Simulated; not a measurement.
# C3H9BN2: results and run times by method

C3H9BN2 (SMILES CN1BNCC1) has 15 atoms, and is taken here as neutral and with spin multiplicity 1. A run at the CCSD(T)/def2-SVP level (129 basis functions) needed 25 s, on 2 threads of an Intel Xeon at 2.7 GHz.

Neighbour distances include: C–N 1.44 to 1.46 Å, C–C 1.55 Å, B–N 1.42 Å, N–H 1.01 Å. Single points, run with an electronic-structure code. Hardware for each run: 2 threads of an Intel Xeon at 2.7 GHz.

| Method | Basis | Energy (hartree) | Correlation energy (hartree) | Wall time | Notes |
| --- | --- | --- | --- | --- | --- |
| MP2 | def2-TZVPP (312 functions) | −253.61027 | −1.02832 | 11 s | 6 frozen orbitals |
| CCSD(T) | def2-SVP (129 functions) | −253.23227 | −0.92760 | 25 s | 6 frozen orbitals |

No cost ratio is given, since the runs differ in settings.

Another geometry was used too. Neighbour distances include: C–N 1.43 to 1.45 Å, C–C 1.54 Å, B–N 1.40 Å, N–H 1.00 Å. Single point, run with an electronic-structure code. Settings: def2-SVP (129 functions); no search from other starts. r²SCAN-D4 took 2.3 s on 2 threads of an Intel Xeon at 2.7 GHz. Result: energy −253.80842 hartree.

The CCSD(T)/def2-SVP run was launched with `dft run input.yaml --threads 2 --pin off --max-ram 4350MiB --events-out events.jsonl --progress --plain --runs-dir runs`.

Times are wall-clock times, each measured once on a shared host, where other jobs can slow it. The times of the program are those of a development build of December 2026. Unless noted, its times include a search for a lower state from other starts. Results belong to these settings; their convergence is not shown here.
